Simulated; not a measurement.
# Lu2SiBr2: results and run times by method

The system is a crystal of composition Lu2SiBr2. A run at the r²SCAN level (5 atoms, 12×12×12 k mesh) took 50 s, on 1 thread of an Intel Xeon 6975P-C (Granite Rapids), building on an earlier run. Every run below took under five minutes.

Cell: 5 atoms, space group R-3m, edges of 10.951 Å, angles of 21.2°, 30.05 Å³ per atom. Single points, run with an electronic-structure code. Settings: a 12×12×12 k mesh; no spin polarisation. Hardware for each run: 1 thread of an Intel Xeon 6975P-C (Granite Rapids).
- PBE (plane waves to 420 eV with PAW; also forces, stress, bands on a path, DOS, Bader charges and populations): 1.9 min; gap 0.01 eV, pressure 0.0 GPa, largest force 0.005 eV/Å
- r²SCAN (plane waves to 500 eV with PAW; started from an earlier run; also analysis of states): 50 s; gap 0.21 eV

No ratio is drawn from the two times, since the runs differ in settings.

The r²SCAN run was launched with `dft run input.yaml --threads 1 --pin off --max-ram 2560MiB --backend cpu --events-out ev --progress --plain --runs-dir out`.

Each time is the wall time of a single run on a host shared with other jobs, which makes it rough. The times of the program are those of a development build of December 2026. Gaps are read on the k mesh, which can miss the band edges. The results hold for the settings shown, and need not be converged.
